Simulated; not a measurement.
# C4H16BNSi2 at 11 levels of theory: results, times and hardware

C4H16BNSi2 (SMILES BN([SiH2]C)[Si](C)(C)C) has 24 atoms, and is taken here as neutral and with spin multiplicity 1. A run at the CCSD(T)/def2-TZVPP level (494 basis functions) needed 36 s, on one NVIDIA H100 GPU and 5 threads of an AMD EPYC 7R13 (Zen 3). Every run below took under a minute.

Neighbour distances include: Si–N 1.76 to 1.77 Å, Si–C 1.86 to 1.87 Å, B–N 1.40 Å, Si–H 1.48 to 1.49 Å. Single points, computed with an electronic-structure code. Each run used one NVIDIA H100 GPU and 5 threads of an AMD EPYC 7R13 (Zen 3).

| Method | Basis | Energy (hartree) | Correlation energy (hartree) | HOMO–LUMO gap (eV) | Dipole (D) | Wall time | Notes |
| --- | --- | --- | --- | --- | --- | --- | --- |
| BLYP-D4 | def2-TZVPP (494 functions) | −820.77455 | – | 5.42 | – | 5.5 s |  |
| revPBE-D4 | def2-TZVPP (494 functions) | −820.73671 | – | 5.46 | – | 4.7 s |  |
| B97M-V | def2-TZVPP (494 functions) | −820.75059 | – | 5.96 | – | 8.0 s |  |
| r²SCAN-D4 | def2-TZVPP (494 functions) | −820.68769 | – | 5.99 | 1.53 | 6.5 s | also forces |
| BHLYP-D4 | def2-TZVPP (494 functions) | −820.76895 | – | 9.67 | – | 11 s |  |
| HSE06-D4 | def2-TZVPP (494 functions) | −820.32308 | – | 6.79 | – | 11 s |  |
| PBE0-D4 | def2-TZVPP (494 functions) | −820.35341 | – | 7.57 | – | 7.0 s |  |
| B2PLYP | def2-TZVPP (494 functions) | −820.41192 | – | – | – | 11 s | 16 frozen orbitals |
| MP2 | def2-QZVPP (962 functions) | −819.42706 | −1.36222 | – | – | 13 s | 16 frozen orbitals |
| RPA@PBE | def2-TZVPP (494 functions) | −820.16375 | −2.21835 | – | – | 11 s | 16 frozen orbitals |
| CCSD(T) | def2-TZVPP (494 functions) | −819.46188 | −1.42711 | – | – | 36 s | 16 frozen orbitals |

No ratio to BLYP-D4/def2-TZVPP is drawn for the higher levels, because of different settings or a GPU on a shared host. A busy host probably lengthened several of these runs.

The CCSD(T)/def2-TZVPP run was launched with `dft run in.yaml --threads 5 --pin off --events-out ev --progress --plain --max-ram 66560MiB --backend cuda --devices 0, --max-vram 37GiB`.

Each time is the wall time of a single run on a shared host, where other jobs can slow it. Other jobs may have used the GPU too. The program was a development build of December 2026, and later builds may differ in speed. Unless noted, its times include a search for a lower state from other starts. Results belong to these settings; their convergence is not shown here.
